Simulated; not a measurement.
# The cost of calculations on Be6O5

Be6O5 has 11 atoms, and is taken here as neutral and with spin multiplicity 3, which need not be its ground state. A run at the PBE0-D4/def2-TZVP level (269 basis functions) took 37 s, on 4 threads of an Arm Neoverse V2. Every run below took under five minutes.

Neighbour distances: Be–O 1.43 to 1.44 Å, Be–Be 2.06 Å. Single points, computed with an electronic-structure code. Settings: def2-TZVP (269 functions); unrestricted; no search from other starts. Hardware for each run: 4 threads of an Arm Neoverse V2.

| Method | Energy (hartree) | Wall time | Notes |
| --- | --- | --- | --- |
| PBE-D4 | −464.68293 | 16 s | started from an earlier run |
| r²SCAN-D4 | −465.03186 | 59 s | started from an earlier run |
| PBE0-D4 | −464.70080 | 37 s |  |

No ratio to PBE-D4 is drawn for r²SCAN-D4 or PBE0-D4, because of different settings or a start from an earlier run.

The PBE0-D4 run was launched with `dft run in.yaml --threads 4 --pin off --events-out ev --progress --plain --max-ram 4787MiB`.

Each time is the wall time of a single run on a host shared with other jobs, which makes it rough. The times of the program are those of a development build of December 2026. Results belong to these settings; their convergence is not shown here.
